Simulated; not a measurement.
# The cost of calculations on C2H7ClGeOS

C2H7ClGeOS (SMILES C[O][GeH]([Cl])[S]C) has 13 atoms, and is taken here as neutral and with spin multiplicity 1. A run at the CCSD(T)/def2-TZVPP level (323 basis functions) took 6.0 s, on one NVIDIA H100 GPU and 2 threads of an AMD EPYC 7R13 (Zen 3). Every run below took under ten seconds.

Neighbour distances include: Ge–Cl 2.15 Å, Ge–S 2.20 Å, Ge–O 1.76 Å, C–S 1.82 Å. Single points, run with an electronic-structure code. Hardware for each run: one NVIDIA H100 GPU and 2 threads of an AMD EPYC 7R13 (Zen 3).

| Method | Basis | Energy (hartree) | Correlation energy (hartree) | HOMO–LUMO gap (eV) | Dipole (D) | Wall time | Notes |
| --- | --- | --- | --- | --- | --- | --- | --- |
| PBE-D4 | def2-TZVPP (323 functions) | −3090.36291 | – | 4.84 | 2.44 | 2.9 s | also forces |
| r²SCAN-D4 | def2-TZVPP (323 functions) | −3091.07140 | – | 5.41 | 2.54 | 3.1 s | also forces |
| PBE0-D4 | def2-TZVPP (323 functions) | −3090.49962 | – | 7.09 | – | 2.5 s |  |
| ωB97M-V | def2-TZVPP (323 functions) | −3090.98891 | – | 11.25 | 2.42 | 3.7 s | also forces |
| ωB97X-V | def2-TZVPP (323 functions) | −3090.85519 | – | 11.64 | – | 4.6 s |  |
| B2PLYP | def2-TZVPP (323 functions) | −3090.46895 | – | – | – | 2.5 s | 22 frozen orbitals |
| MP2 | def2-QZVPP (610 functions) | −3088.86739 | −1.54595 | – | – | 5.5 s | 22 frozen orbitals |
| CCSD(T) | def2-TZVPP (323 functions) | −3088.56070 | −1.31240 | – | – | 6.0 s | 22 frozen orbitals |

No ratio to PBE-D4/def2-TZVPP is drawn for the higher levels, because of different settings or a GPU on a shared host.

The CCSD(T)/def2-TZVPP run was launched with `dft run in.yaml --threads 2 --pin off --events-out ev --progress --plain --max-ram 20480MiB --backend cuda --devices 0, --max-vram 18GiB`.

Times are wall-clock times, each measured once on a shared host, where other jobs can slow it. Other jobs may have used the GPU too. The times of the program are those of a development build of December 2026. Unless noted, its times include a search for a lower state from other starts. Results belong to these settings; their convergence is not shown here.
